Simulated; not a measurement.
# How long does CCSD(T) take for CH2FTe?

CH2FTe has 5 atoms, and is taken here with a charge of +1 and with spin multiplicity 3, which need not be its ground state. A run at the CCSD(T)/def2-TZVPP level (140 basis functions) finished in 46 s, on 2 threads of an Arm Neoverse V2. Every run below took under a minute.

Neighbour distances: C–Te 2.23 Å, C–F 1.34 Å, C–H 1.09 Å. Single point, run with an electronic-structure code. Settings: def2-TZVPP (140 functions); unrestricted; core potential. CCSD(T) (6 frozen orbitals) took 46 s on 2 threads of an Arm Neoverse V2. Result: energy −406.06979 hartree, correlation energy −0.83902 hartree.

Another geometry was used too. Neighbour distances: C–Te 2.16 Å, C–F 1.32 Å, C–H 1.12 Å. Single point, computed with an electronic-structure code. Settings: def2-SVP (64 functions); unrestricted; no search from other starts; core potential. r²SCAN-D4 took 1.7 s on 2 threads of an Arm Neoverse V2. Result: energy −406.73852 hartree.

The CCSD(T)/def2-TZVPP run was launched with `dft run input.yaml --threads 2 --pin off --max-ram 4350MiB --events-out events.jsonl --progress --plain --runs-dir runs`.

Each time is the wall time of a single run on a host shared with other jobs, which makes it rough. The program was a development build of December 2026, and later builds may differ in speed. Unless noted, its times include a search for a lower state from other starts. Results belong to these settings; their convergence is not shown here.
